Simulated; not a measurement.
# How long does r²SCAN take for GaSnHSO?

GaSnHSO (SMILES [Ga][O][S]#[SnH]) has 5 atoms, and is taken here as neutral and with spin multiplicity 1. A run at the r²SCAN-D4/def2-SVP level (95 basis functions) finished in 3.6 s, on 1 thread of an Arm Neoverse V1.

Neighbour distances: Sn–S 2.41 Å, Ga–O 1.75 Å, S–O 1.67 Å, Sn–H 1.83 Å. Single points, computed with an electronic-structure code. Each run used 1 thread of an Arm Neoverse V1.

| Method | Basis | Energy (hartree) | Wall time | Notes |
| --- | --- | --- | --- | --- |
| r²SCAN-D4 | def2-SVP (95 functions) | −2612.76505 | 3.6 s | no search from other starts; core potential |
| HF | STO-3G (60 functions) | −8331.72228 | 5.7 s |  |

No ratio is drawn from the two times, since the runs differ in settings.

The r²SCAN-D4/def2-SVP run was launched with `dft run input.yaml --threads 1 --pin off --max-ram 2610MiB --events-out events.jsonl --progress --plain --runs-dir runs`.

Each time is the wall time of a single run on a shared host, where other jobs can slow it. The program was a development build of December 2026, and later builds may differ in speed. Unless noted, its times include a search for a lower state from other starts. The results hold for the settings shown, and need not be converged.
